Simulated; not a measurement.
# SiNH3S at 2 levels of theory: results, times and hardware

SiNH3S (SMILES N[Si]S) has 6 atoms, and is taken here as neutral and with spin multiplicity 3, which need not be its ground state. A run at the PBE0/def2-TZVPD level (153 basis functions) took 3.3 s, on 2 threads of an Arm Neoverse V2.

Neighbour distances: Si–S 2.17 Å, Si–N 1.72 Å, S–H 1.35 Å, N–H 1.01 to 1.02 Å. Single point, computed with an electronic-structure code. Settings: def2-TZVPD (153 functions); unrestricted. PBE0 took 3.3 s on 2 threads of an Arm Neoverse V2. Result: energy −743.89658 hartree.

Another geometry was used too. Neighbour distances: Si–S 2.20 Å, Si–N 1.70 Å, S–H 1.32 Å, N–H 1.00 to 1.01 Å. Single point, computed with an electronic-structure code. Settings: def2-SVP (65 functions); unrestricted; no search from other starts. r²SCAN-D4 took 1.4 s on 2 threads of an Arm Neoverse V2. Result: energy −743.82593 hartree.

The PBE0/def2-TZVPD run was launched with `dft run input.yaml --threads 2 --pin off --max-ram 5220MiB --events-out events.jsonl --progress --plain --runs-dir runs`.

Each time is the wall time of a single run on a host shared with other jobs, which makes it rough. The times of the program are those of a development build of December 2026. Unless noted, its times include a search for a lower state from other starts. The results hold for the settings shown, and need not be converged.
